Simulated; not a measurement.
# CH8ClSi3: results and run times by method

CH8ClSi3 (SMILES [SiH2+]C([SiH3])[SiH2]Cl) has 13 atoms, and is taken here with a charge of +1 and with spin multiplicity 1. A run at the r²SCAN-D4/def2-SVP level (126 basis functions) finished in 1.6 s, on 2 threads of an Intel Xeon 6975P-C (Granite Rapids). Every run below took under ten seconds.

Neighbour distances: Si–Cl 2.01 Å, Si–C 1.84 to 1.98 Å, Si–H 1.45 to 1.46 Å, C–H 1.10 Å. Single points, computed with an electronic-structure code. Each one ran with 2 threads of an Intel Xeon 6975P-C (Granite Rapids).

| Method | Basis | Energy (hartree) | HOMO–LUMO gap (eV) | Wall time | Notes |
| --- | --- | --- | --- | --- | --- |
| r²SCAN-D4 | def2-SVP (126 functions) | −1370.75217 | 3.16 | 1.6 s | no search from other starts |
| HF | STO-3G (49 functions) | −1353.32379 | – | 0.22 s |  |

No ratio is drawn from the two times, since the runs differ in settings.

The r²SCAN-D4/def2-SVP run was launched with `dft run input.yaml --threads 2 --pin off --max-ram 4350MiB --events-out events.jsonl --progress --plain --runs-dir runs`.

Times are wall-clock times, each measured once on a shared host, where other jobs can slow it. The times of the program are those of a development build of December 2026. Unless noted, its times include a search for a lower state from other starts. Results belong to these settings; their convergence is not shown here.
